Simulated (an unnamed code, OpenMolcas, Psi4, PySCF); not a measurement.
# How long does full CI take for CaI?

CaI has 2 atoms, and is taken here with a charge of +1 and with spin multiplicity 1. A run at the full CI/STO-3G level (40 basis functions) finished in 6.6 s in the unnamed code, on 1 thread of an Arm Neoverse V1.

Neighbour distances: Ca–I 2.82 Å. Single points, run with the unnamed code. Each one ran with 1 thread of an Arm Neoverse V1.

| Method | Basis | Energy (hartree) | Correlation energy (hartree) | Wall time | Notes |
| --- | --- | --- | --- | --- | --- |
| PBE | STO-3G (40 functions) | −7522.54049 | – | 3.3 s |  |
| SVWN5 | STO-3G (40 functions) | −7515.39489 | – | 2.1 s |  |
| r²SCAN | STO-3G (40 functions) | −7523.57864 | – | 5.7 s |  |
| HF | STO-3G (40 functions) | −7520.56433 | – | 0.58 s |  |
| HSE06 | STO-3G (40 functions) | −7522.98994 | – | 3.3 s |  |
| PBE0 | STO-3G (40 functions) | −7522.97200 | – | 2.7 s |  |
| ωB97M-V | STO-3G (40 functions) | −7523.59584 | – | 36 s |  |
| B2PLYP | STO-3G (40 functions) | −7522.73930 | – | 3.9 s | 23 frozen orbitals |
| MP2 | STO-3G (40 functions) | −7520.58289 | −0.01857 | 0.69 s | 23 frozen orbitals |
| RPA@PBE | STO-3G (40 functions) | −7520.60883 | −0.05340 | 5.1 s | 23 frozen orbitals |
| CCSD(T) | STO-3G (40 functions) | −7520.58932 | −0.02500 | 0.83 s | 23 frozen orbitals |
| CCSD(T) | def2-TZVPP (86 functions) | −973.96412 | −0.67374 | 9.9 s | 9 frozen orbitals; core potential |
| CCSDT | STO-3G (40 functions) | −7520.58961 | −0.02528 | 1.8 s | 23 frozen orbitals |
| CCSDT(Q) | STO-3G (40 functions) | −7520.58979 | −0.02547 | 2.0 s | 23 frozen orbitals |
| CCSDTQ | STO-3G (40 functions) | −7520.58964 | −0.02531 | 56 s | 23 frozen orbitals |
| full CI | STO-3G (40 functions) | −7520.58960 | – | 6.6 s | 23 frozen orbitals |

On like hardware and at like settings, ωB97M-V/STO-3G took about 6.3 times as long as r²SCAN/STO-3G, B2PLYP/STO-3G about 0.69 times and full CI/STO-3G about 1.2 times. A ratio under one can come from fewer iterations or a quieter host. No ratio to r²SCAN/STO-3G is drawn for some of the others, because of different settings, searches for a lower state or a very short run. CCSDTQ/STO-3G lies 0.32 millihartree below CCSD(T)/STO-3G.

The geometry is the same as above. Single points, run with Psi4 1.11. Settings: def2-TZVPP (86 functions); core potential. Hardware for each run: 1 thread of an Intel Xeon at 2.5 GHz (Skylake/Cascade Lake).

| Method | Energy (hartree) | Correlation energy (hartree) | HOMO–LUMO gap (eV) | Notes |
| --- | --- | --- | --- | --- |
| PBE | −974.89464 | – | 2.28 | also forces |
| r²SCAN | −975.21224 | – | 3.19 |  |
| B3LYP | −975.24062 | – | 3.25 |  |
| DSD-PBEP86 | −974.44890 | – | – | 9 frozen orbitals; density fitting for correlation |
| MP2 | −973.96312 | −0.67275 | – | 9 frozen orbitals |
| MP3 | −973.94260 | −0.65223 | – | 9 frozen orbitals |
| CCSD | −973.95061 | −0.66024 | – | 9 frozen orbitals |

No ratio to PBE is drawn for the higher levels, since the runs differ in settings. MP2 gives 102 % of the correlation energy of CCSD. A busy host probably lengthened the runs of MP2 and CCSD.

The geometry is the same as above. Single points, run with PySCF 2.14.0. Settings: def2-TZVPP (86 functions); core potential.

| Method | Energy (hartree) | Correlation energy (hartree) | HOMO–LUMO gap (eV) | Hardware | Notes |
| --- | --- | --- | --- | --- | --- |
| PBE | −974.89464 | – | 2.28 | 1 thread, Arm Neoverse V1 |  |
| r²SCAN | −975.21225 | – | 3.19 | 1 thread, Arm Neoverse V1 |  |
| B3LYP | −975.24062 | – | 3.25 | 1 thread, Arm Neoverse V1 |  |
| B2PLYP | −974.81284 | – | – | 1 thread, Intel Xeon Platinum 8488C (Sapphire Rapids) | 9 frozen orbitals |
| CCSD(T) | −973.96412 | −0.67374 | – | 1 thread, Arm Neoverse V1 | 9 frozen orbitals |

The geometry is the same as above. Single points, computed with OpenMolcas 26.06. Settings: def2-TZVPP (86 functions); core potential. Each one ran with 1 thread of an Arm Neoverse V1.

| Method | Energy (hartree) | Correlation energy (hartree) | HOMO–LUMO gap (eV) | Notes |
| --- | --- | --- | --- | --- |
| PBE | −974.89464 | – | 2.28 |  |
| r²SCAN | −975.21214 | – | 3.19 |  |
| HF | −973.29037 | – | 7.72 |  |
| B3LYP | −975.24062 | – | 3.25 |  |
| B2PLYP | −974.81284 | – | – | 9 frozen orbitals |
| MP2 | −973.96312 | −0.67275 | – | 9 frozen orbitals |
| CCSD(T) | −973.96412 | −0.67374 | – | 9 frozen orbitals |

MP2 gives 100 % of the correlation energy of CCSD(T).

The full CI/STO-3G run was launched with `dft run job.yaml --threads 1 --pin off --max-ram 3480MiB --events-out events.jsonl --progress --plain --runs-dir runs`.

Times are wall-clock times, each measured once on a shared host, where other jobs can slow it. The unnamed code was a development build of December 2026, and later builds may differ in speed. Unless noted, its times include a search for a lower state from other starts. The results hold for the settings shown, and need not be converged.
